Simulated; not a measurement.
# CdI2 at 3 levels of theory: results, times and hardware

CdI2 has 3 atoms, and is taken here as neutral and with spin multiplicity 3, which need not be its ground state. A run at the PBE0-D4/def2-TZVP level (140 basis functions) finished in 38 s, on 4 threads of an Intel Xeon at 2.5 GHz. Every run below took under a minute.

Neighbour distances: Cd–I 2.59 Å. Single points, run with an electronic-structure code. Settings: def2-TZVP (140 functions); unrestricted; no search from other starts; core potential. Each one ran with 4 threads of an Intel Xeon at 2.5 GHz.

| Method | Energy (hartree) | Wall time | Notes |
| --- | --- | --- | --- |
| PBE-D4 | −763.15198 | 13 s | started from an earlier run |
| r²SCAN-D4 | −763.45376 | 30 s | started from an earlier run |
| PBE0-D4 | −763.18023 | 38 s |  |

No ratio to PBE-D4 is drawn for r²SCAN-D4 or PBE0-D4, because of different settings or a start from an earlier run.

The PBE0-D4 run was launched with `dft run in.yaml --threads 4 --pin off --events-out ev --progress --plain --max-ram 3916MiB`.

Each time is the wall time of a single run on a shared host, where other jobs can slow it. The times of the program are those of a development build of December 2026. The results hold for the settings shown, and need not be converged.
